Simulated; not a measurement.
YAl3Bi2O3 at 2 levels of theory: results, times and hardware

The system is a crystal of composition YAl3Bi2O3. A run at the r²SCAN level (9 atoms, 10×6×6 k mesh) finished in 41 s, on 1 thread of an AMD EPYC 9R45 (Zen 5).

Starting cell: 9 atoms, space group Amm2, edges of 3.224, 8.456 and 8.456 Å, angles of 136°, 90° and 90°, 17.81 Å³ per atom. Relaxation of cell and atoms, computed with an electronic-structure code. Settings: plane waves to 420 eV with PAW; a 6×4×4 k mesh; no spin polarisation. PBE took 83 s on 1 thread of an AMD EPYC 9R45 (Zen 5). Result: relaxed volume 19.46 Å³/atom, no gap.

Another cell: 9 atoms, space group Amm2, edges of 3.114, 9.013 and 9.013 Å, angles of 130.6°, 90° and 90°, 21.33 Å³ per atom. Single point with forces and stress, run with an electronic-structure code. Settings: plane waves to 500 eV with PAW; a 10×6×6 k mesh; no spin polarisation. r²SCAN took 41 s on 1 thread of an AMD EPYC 9R45 (Zen 5). Result: no gap, pressure −1.9 GPa, largest force 0.305 eV/Å.

The r²SCAN run was launched with:
    dft run input.yaml --threads 1 --pin off --max-ram 2560MiB --backend cpu --events-out ev --progress --plain --runs-dir out

Times are wall-clock times, each measured once on a host shared with other jobs, which makes it rough. The times of the program are those of a development build of December 2026. The results hold for the settings shown, and need not be converged.
